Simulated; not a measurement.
# How long does CCSD(T) take for C6H12O?

C6H12O has 19 atoms, and is taken here with a charge of +1 and with spin multiplicity 2. A run at the CCSD(T)/def2-TZVPP level (385 basis functions) took 2.5 min, on one NVIDIA H100 GPU and 2 threads of an AMD EPYC 7R13 (Zen 3). Every run below took under five minutes.

Neighbour distances: C–O 1.21 Å, C–C 1.51 to 1.52 Å, C–H 1.09 to 1.10 Å. Single points, run with an electronic-structure code. Settings: unrestricted. Hardware for each run: one NVIDIA H100 GPU and 2 threads of an AMD EPYC 7R13 (Zen 3).

| Method | Basis | Energy (hartree) | Correlation energy (hartree) | Wall time | Notes |
| --- | --- | --- | --- | --- | --- |
| PBE-D4 | def2-TZVPP (385 functions) | −310.48748 | – | 9.5 s |  |
| r²SCAN-D4 | def2-TZVPP (385 functions) | −310.70278 | – | 7.5 s |  |
| B3LYP-D4 | def2-TZVPP (385 functions) | −310.90860 | – | 3.3 s |  |
| PBE0-D4 | def2-TZVPP (385 functions) | −310.51625 | – | 3.5 s |  |
| ωB97M-V | def2-TZVPP (385 functions) | −310.71869 | – | 6.0 s |  |
| B2PLYP | def2-TZVPP (385 functions) | −310.59607 | – | 3.7 s | 7 frozen orbitals |
| MP2 | def2-QZVPP (759 functions) | −310.17854 | −1.27444 | 11 s | 7 frozen orbitals |
| CCSD(T) | def2-TZVPP (385 functions) | −310.21854 | −1.32894 | 2.5 min | 7 frozen orbitals |

No ratio to PBE-D4/def2-TZVPP is drawn for the higher levels, because of different settings or searches for a lower state.

The CCSD(T)/def2-TZVPP run was launched with `dft run in.yaml --threads 2 --pin off --events-out ev --progress --plain --max-ram 20480MiB --backend cuda --devices 0, --max-vram 18GiB`.

Times are wall-clock times, each measured once on a shared host, where other jobs can slow it. Other jobs may have used the GPU too. The program was a development build of December 2026, and later builds may differ in speed. Unless noted, its times include a search for a lower state from other starts. Results belong to these settings; their convergence is not shown here.
